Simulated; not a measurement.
# C7H17P at 3 levels of theory: results, times and hardware

C7H17P has 25 atoms, and is taken here with a charge of +1 and with spin multiplicity 2. A run at the PBE-QIDH/pcseg-2 level (482 basis functions) finished in 16 s, on one NVIDIA H100 GPU and 4 threads of an AMD EPYC 7R13 (Zen 3). Every run below took under a minute.

Neighbour distances: C–P 1.84 to 1.87 Å, C–C 1.52 Å, C–H 1.09 to 1.10 Å. Single points, run with an electronic-structure code. Settings: unrestricted. Each run used 4 threads of an AMD EPYC 7R13 (Zen 3).
- PBEsol-D4 (6-31G, 110 functions; also forces): 9.6 s; energy −615.56517 hartree
- RPA@HF (6-31G*, 150 functions; 12 frozen orbitals): 8.6 s; energy −616.62803 hartree, correlation energy −1.20025 hartree

No cost ratio is given, since the runs differ in settings. A busy host probably lengthened the runs of PBEsol-D4/6-31G and RPA@HF/6-31G*.

Another geometry was used too. Neighbour distances: C–P 1.66 to 1.82 Å, C–C 1.43 to 1.75 Å, C–H 0.95 to 1.33 Å. The geometry need not be a minimum. Single point with forces, computed with an electronic-structure code. Settings: pcseg-2 (482 functions); unrestricted. PBE-QIDH (12 frozen orbitals) took 16 s on one NVIDIA H100 GPU and 4 threads of an AMD EPYC 7R13 (Zen 3). Result: energy −617.37741 hartree.

The PBE-QIDH/pcseg-2 run was launched with `dft run in.yaml --threads 4 --pin off --events-out ev --progress --plain --max-ram 46080MiB --backend cuda --devices 0, --max-vram 37GiB`.

Times are wall-clock times, each measured once on a host shared with other jobs, which makes it rough. Other jobs may have used the GPU too. The program was a development build of December 2026, and later builds may differ in speed. Unless noted, its times include a search for a lower state from other starts. Results belong to these settings; their convergence is not shown here.
